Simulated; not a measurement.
Timings for MgCu2Br4: PBEsol and r²SCAN

The system is a crystal of composition MgCu2Br4. A relaxation of cell and atoms at the r²SCAN+rVV10 level (7 atoms, 6×6×6 k mesh) needed 4.0 min, on 4 threads of an Arm Neoverse V1. Every run below took under five minutes.

Starting cell: 7 atoms, space group R-3m, edges of 12.937 Å, angles of 17.7°, 24.98 Å³ per atom. Relaxation of cell and atoms, run with an electronic-structure code. Settings: plane waves to 500 eV with PAW; a 6×6×6 k mesh; no spin polarisation. r²SCAN+rVV10 took 4.0 min on 4 threads of an Arm Neoverse V1. Result: relaxed volume 23.79 Å³/atom, gap 1.92 eV.

Starting cell: 7 atoms, space group R-3m, edges of 14.083 Å, angles of 17.2°, 30.37 Å³ per atom. Relaxation of cell and atoms, run with an electronic-structure code. Further output: fields on a grid. Settings: plane waves to 420 eV with PAW; a 6×6×6 k mesh; no spin polarisation. PBEsol took 53 s on 4 threads of an Arm Neoverse V1. Result: relaxed volume 24.98 Å³/atom, gap 0.56 eV.

The r²SCAN+rVV10 run was launched with:
    dft run input.yaml --threads 4 --pin off --max-ram 4608MiB --backend cpu --events-out ev --progress --plain --runs-dir out

Times are wall-clock times, each measured once on a shared host, where other jobs can slow it. The times of the program are those of a development build of December 2026. Gaps are read on the k mesh, which can miss the band edges. Results belong to these settings; their convergence is not shown here.
